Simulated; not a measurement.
# How long does r²SCAN take for Cu2HgGeSe4?

The system is a crystal of composition Cu2HgGeSe4. A run at the r²SCAN level (8 atoms, 6×6×6 k mesh) needed 92 s, on 2 threads of an Arm Neoverse V1. Every run below took under ten minutes.

Cell: 8 atoms, space group I-4, edges of 7.014 Å, angles of 132.1°, 132.1° and 70.1°, 23.32 Å³ per atom. Single points with forces, stress and bands on a path, computed with an electronic-structure code. Settings: a 6×6×6 k mesh; no spin polarisation. Each run used 2 threads of an Arm Neoverse V1.

| Method | Basis | Gap (eV) | Pressure (GPa) | Largest force (eV/Å) | Wall time |
| --- | --- | --- | --- | --- | --- |
| PBE | PAW, 420 eV | none | 2.3 | 0.171 | 38 s |
| r²SCAN | PAW, 500 eV | none | 0.0 | 0.002 | 92 s |

No cost ratio is given, since the runs differ in settings.

Starting cell: 8 atoms, space group I-4, edges of 6.966 Å, angles of 132.1°, 132.1° and 70.1°, 22.82 Å³ per atom. Relaxation of cell and atoms, computed with an electronic-structure code. Settings: plane waves to 500 eV with PAW; a 6×6×6 k mesh; no spin polarisation. r²SCAN+rVV10 took 6.0 min on 4 threads of an Intel Xeon at 2.5 GHz (Skylake/Cascade Lake). Result: relaxed volume 22.94 Å³/atom, no gap.

The r²SCAN run was launched with `dft run input.yaml --threads 2 --pin off --max-ram 3686MiB --backend cpu --events-out ev --progress --plain --runs-dir out`.

Times are wall-clock times, each measured once on a shared host, where other jobs can slow it. The times of the program are those of a development build of December 2026. The results hold for the settings shown, and need not be converged.
